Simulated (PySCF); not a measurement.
PrH3O3 at 4 levels of theory: results, times and hardware

PrH3O3 has 7 atoms, and is taken here as neutral and with spin multiplicity 1. A run at the TPSSh level (90 basis functions) finished in 9.2 s in PySCF, on 2 threads of an Arm Neoverse N1, building on an earlier run. Every run below took under a minute.

Neighbour distances: Pr–O 2.14 Å, O–H 0.97 Å. Single points with forces, computed with PySCF 2.14.0. Settings: Pr lcecp-1-SVP with ECP48, O def2-SVP, H def2-SVP (90 functions); density fitting; 2 f electrons in the core, outside the multiplicity; started from an earlier run. Each one ran with 2 threads of an Arm Neoverse N1.

Method  Energy (hartree)  HOMO–LUMO gap (eV)  Dipole (D)  Wall time
BLYP    −260.28606        3.72                1.55        6.7 s
PBE     −260.13002        3.86                1.53        6.7 s
M06-L   −260.31696        4.98                1.85        10 s
TPSSh   −260.34237        5.02                1.71        9.2 s

No ratio to PBE is drawn for M06-L or TPSSh, because of a start from an earlier run.

The TPSSh run was launched with:
    OMP_NUM_THREADS=2 python run.py

Times are wall-clock times, each measured once on a host shared with other jobs, which makes it rough. The results hold for the settings shown, and need not be converged.
